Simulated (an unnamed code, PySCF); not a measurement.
# C3H5F3O at 7 levels of theory: results, times and hardware

C3H5F3O (SMILES CC(O)C(F)(F)F) has 12 atoms, and is taken here as neutral and with spin multiplicity 1. A run at the MP2/def2-TZVPP level (287 basis functions) took 13 s in the unnamed code, on 2 threads of an Intel Xeon.

Neighbour distances include: C–F 1.33 to 1.35 Å, C–O 1.40 Å, C–C 1.51 to 1.52 Å, O–H 0.96 Å. NMR calculations, computed with PySCF 2.14.0 (with in-house routines). Settings: pcSseg-2 (322 functions); density fitting. Each one ran with 1 thread of an Arm Neoverse V2.

| Method | Mean C shielding (ppm) | Mean H shielding (ppm) | HOMO–LUMO gap (eV) | Notes |
| --- | --- | --- | --- | --- |
| KT3 | 107.8 | 29.73 | 6.70 |  |
| B97-2 | 109.8 | 29.74 | 8.95 |  |
| PBE0 | 110.0 | 29.64 | 9.21 | also field gradients and fields on a grid |
| ωB97X-D | 109.8 | 29.74 | 12.92 |  |

On like hardware and at like settings, ωB97X-D took about as long as KT3. No ratio to KT3 is drawn for PBE0, since the runs differ in settings.

Another geometry was used too. Neighbour distances include: C–F 1.34 to 1.35 Å, C–O 1.41 Å, C–C 1.52 to 1.53 Å, O–H 0.97 Å. Single points, run with the unnamed code. Each one ran with 2 threads of an Intel Xeon.

| Method | Basis | Energy (hartree) | Correlation energy (hartree) | Wall time | Notes |
| --- | --- | --- | --- | --- | --- |
| MP2 | def2-TZVPP (287 functions) | −491.40692 | −1.48599 | 13 s | 7 frozen orbitals |
| CCSD(T) | def2-SVP (123 functions) | −490.54029 | −1.21682 | 22 s | 7 frozen orbitals |

No ratio is drawn from the two times, since the runs differ in settings.

Another geometry was used too. Neighbour distances include: C–F 1.33 to 1.35 Å, C–O 1.40 Å, C–C 1.52 to 1.54 Å, O–H 0.97 Å. Single point, computed with the unnamed code. Settings: def2-SVP (123 functions); no search from other starts. r²SCAN-D4 took 3.9 s on 2 threads of an Intel Xeon. Result: energy −491.48981 hartree.

The MP2/def2-TZVPP run was launched with `dft run input.yaml --threads 2 --pin off --max-ram 4350MiB --events-out events.jsonl --progress --plain --runs-dir runs`.

Times are wall-clock times, each measured once on a host shared with other jobs, which makes it rough. The unnamed code was a development build of December 2026, and later builds may differ in speed. Unless noted, its times include a search for a lower state from other starts. Results belong to these settings; their convergence is not shown here.
